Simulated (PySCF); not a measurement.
What LDA and PBE0 cost for C9H8

C9H8 (SMILES C=Cc1cccc2c1C2) has 17 atoms, and is taken here as neutral and with spin multiplicity 1. A TDDFT calculation at the PBE0/def2-SVPD level (244 basis functions) took 58 s in PySCF, on 1 thread of an Arm Neoverse V2. Every run below took under a minute.

Neighbour distances: C–C 1.33 to 1.49 Å, C–H 1.08 to 1.09 Å. TDDFT calculations with polarisability, computed with PySCF 2.14.0 (with in-house routines). Settings: def2-SVPD (244 functions); density fitting. Each run used 1 thread of an Arm Neoverse V2.

Method  Lowest singlet excitation (eV)  HOMO–LUMO gap (eV)  Wall time  Notes
LDA     4.17                            3.70                43 s       1 singlet; also fields on a grid
PBE0    4.70                            5.51                58 s       6 singlets and 2 triplets

No ratio is drawn from the two times, since the runs differ in settings.

Each time is the wall time of a single run on a shared host, where other jobs can slow it. Results belong to these settings; their convergence is not shown here.
